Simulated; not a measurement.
How long does r²SCAN take for CH3AlFI?

CH3AlFI has 7 atoms, and is taken here as neutral and with spin multiplicity 1. A run at the r²SCAN-D4/def2-SVP level (87 basis functions) took 0.58 s, on 2 threads of an AMD EPYC 9R45 (Zen 5). Every run below took under ten seconds.

Neighbour distances: Al–I 2.74 Å, C–I 2.27 Å, Al–F 1.66 Å, C–H 1.08 Å. Single points, computed with an electronic-structure code. Hardware for each run: 2 threads of an AMD EPYC 9R45 (Zen 5).

Method     Basis                    Energy (hartree)  Wall time  Notes
r²SCAN-D4  def2-SVP (87 functions)  −679.75321        0.58 s     no search from other starts; core potential
HF         STO-3G (49 functions)    −7226.83831       0.20 s

No cost ratio is given, since the runs differ in settings.

The r²SCAN-D4/def2-SVP run was launched with:
    dft run input.yaml --threads 2 --pin off --max-ram 4350MiB --events-out events.jsonl --progress --plain --runs-dir runs

Each time is the wall time of a single run on a shared host, where other jobs can slow it. The program was a development build of December 2026, and later builds may differ in speed. Unless noted, its times include a search for a lower state from other starts. Results belong to these settings; their convergence is not shown here.
